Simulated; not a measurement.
# How long does CCSD(T) take for CuH?

CuH has 2 atoms, and is taken here as neutral and with spin multiplicity 3, which need not be its ground state. A run at the CCSD(T)/def2-QZVPP level (130 basis functions) needed 8.5 s, on one NVIDIA H100 GPU and 2 threads of an AMD EPYC 7R13 (Zen 3). Every run below took under five minutes.

Neighbour distances: Cu–H 1.49 Å. Single points, run with an electronic-structure code. Settings: unrestricted.

| Method | Basis | Energy (hartree) | Correlation energy (hartree) | Wall time | Hardware | Notes |
| --- | --- | --- | --- | --- | --- | --- |
| PBE | def2-SVP (36 functions) | −1640.49225 | – | 16 s | 1 thread, Intel Xeon at 2.5 GHz |  |
| r²SCAN | def2-SVP (36 functions) | −1640.73566 | – | 17 s | 1 thread, Intel Xeon at 2.5 GHz |  |
| HF | def2-SVP (36 functions) | −1639.21146 | – | 6.0 s | 1 thread, Intel Xeon at 2.5 GHz |  |
| B3LYP | def2-SVP (36 functions) | −1640.79796 | – | 5.5 s | 1 thread, Intel Xeon at 2.5 GHz |  |
| HSE06 | def2-SVP (36 functions) | −1640.49899 | – | 7.0 s | 1 thread, Intel Xeon at 2.5 GHz |  |
| ωB97M-V | def2-SVP (36 functions) | −1640.64659 | – | 19 s | 1 thread, Intel Xeon at 2.5 GHz |  |
| B2PLYP | def2-SVP (36 functions) | −1640.39930 | – | 11 s | 1 thread, Intel Xeon at 2.5 GHz | 9 frozen orbitals |
| RPA@PBE | def2-SVP (36 functions) | −1639.55554 | −0.39820 | 19 s | 1 thread, Intel Xeon at 2.5 GHz | 9 frozen orbitals |
| CCSD(T) | def2-SVP (36 functions) | −1639.45475 | −0.24330 | 28 s | 1 thread, Intel Xeon at 2.5 GHz | 9 frozen orbitals |
| CCSD(T) | def2-QZVPP (130 functions) | −1639.93591 | −0.43697 | 8.5 s | 1 × NVIDIA H100 + 2 threads, AMD EPYC 7R13 (Zen 3) | 9 frozen orbitals |
| BCCD(T) | def2-SVP (36 functions) | −1639.53404 | −0.32258 | 38 s | 1 thread, Intel Xeon at 2.5 GHz | no frozen orbitals |
| CCSDT(Q) | def2-SVP (36 functions) | −1639.45494 | −0.24348 | 66 s | 1 thread, Intel Xeon at 2.5 GHz | 9 frozen orbitals |

No ratio to PBE/def2-SVP is drawn for the higher levels, because of different hardware or settings or searches for a lower state. CCSDT(Q)/def2-SVP lies 0.19 millihartree below CCSD(T)/def2-SVP. The T1 diagnostic reaches 0.081, so coupled cluster is less dependable here than usual. A busy host probably lengthened several of these runs.

The CCSD(T)/def2-QZVPP run was launched with `dft run in.yaml --threads 2 --pin off --events-out ev --progress --plain --max-ram 23808MiB --backend cuda --devices 0, --max-vram 18GiB`.

Times are wall-clock times, each measured once on a host shared with other jobs, which makes it rough. Other jobs may have used the GPU too. The program was a development build of December 2026, and later builds may differ in speed. Unless noted, its times include a search for a lower state from other starts. Results belong to these settings; their convergence is not shown here.
